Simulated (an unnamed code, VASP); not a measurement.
Ni: results and run times by method

The system is a crystal of composition Ni. A relaxation of cell and atoms at the B3LYP level (1 atom, 7×7×7 k mesh) took 1.7 min in the unnamed code, on one NVIDIA H100 GPU and 2 threads of an AMD EPYC 7R13 (Zen 3).

Starting cell: 1 atom, space group Im-3m, edges of 2.397 Å, angles of 109.5°, 10.60 Å³ per atom. Relaxations of cell and atoms, run with the unnamed code. Settings: spin-polarised.

Method     Basis        k mesh    Relaxed volume (Å³/atom)  Gap (eV)  Net moment (μB)  Wall time  Hardware                                            Notes
PBE        PAW, 420 eV  13×13×13  11.00                     none      0.60             6.5 s      2 threads, Intel Xeon Platinum 8375C (Ice Lake)
revPBE-D4  PAW, 420 eV  13×13×13  10.60                     none      0.59             4.0 s      2 threads, Intel Xeon Platinum 8375C (Ice Lake)
r²SCAN     PAW, 500 eV  22×22×22  10.58                     none      0.64             3.6 min    1 thread, AMD EPYC (Zen 3)                          also populations and fields on a grid
B3LYP      PAW, 420 eV  7×7×7     11.13                     none      0.53             1.7 min    1 × NVIDIA H100 + 2 threads, AMD EPYC 7R13 (Zen 3)
HSE06      PAW, 420 eV  7×7×7     10.92                     none      0.86             85 s       1 × NVIDIA H100 + 2 threads, AMD EPYC 7R13 (Zen 3)
PBE0       PAW, 420 eV  7×7×7     10.62                     none      0.53             49 s       2 threads, Arm Neoverse V2                          also fields on a grid

No ratio to PBE is drawn for the higher levels, since the runs differ in hardware and settings.

The cell is the same as at the start above. Single points with populations, computed with VASP 6.6.1. Settings: plane waves to 520 eV with PAW (Ni); spin-polarised.

Method  k mesh    Gap (eV)  Pressure (GPa)  Net moment (μB)  Hardware                                                 Notes
PBEsol  17×17×17  none      −2.6            0.48             1 MPI rank, Intel Xeon Platinum 8488C (Sapphire Rapids)
r²SCAN  17×17×17  none      0.5             0.64             1 MPI rank, Intel Xeon Platinum 8488C (Sapphire Rapids)
HF      7×7×7     none      31.8            0.51             1 MPI rank, AMD EPYC (Zen 5)                             also fields on a grid
PBE0    6×6×6     none      −2.5            0.21             1 MPI rank, Intel Xeon Platinum 8375C (Ice Lake)

Each step of the PBE0 (VASP) run was launched with:
    mpirun -np 1 vasp_std > vasp.out

Each time is the wall time of a single run on a host shared with other jobs, which makes it rough. Other jobs may have used the GPU too. The unnamed code was a development build of December 2026, and later builds may differ in speed. With spin, its times can include a search for a lower state. The 6×6×6 and 7×7×7 meshes are coarse, and a denser one would cost more. Some runs may not have reached the lowest state. Results belong to these settings; their convergence is not shown here.
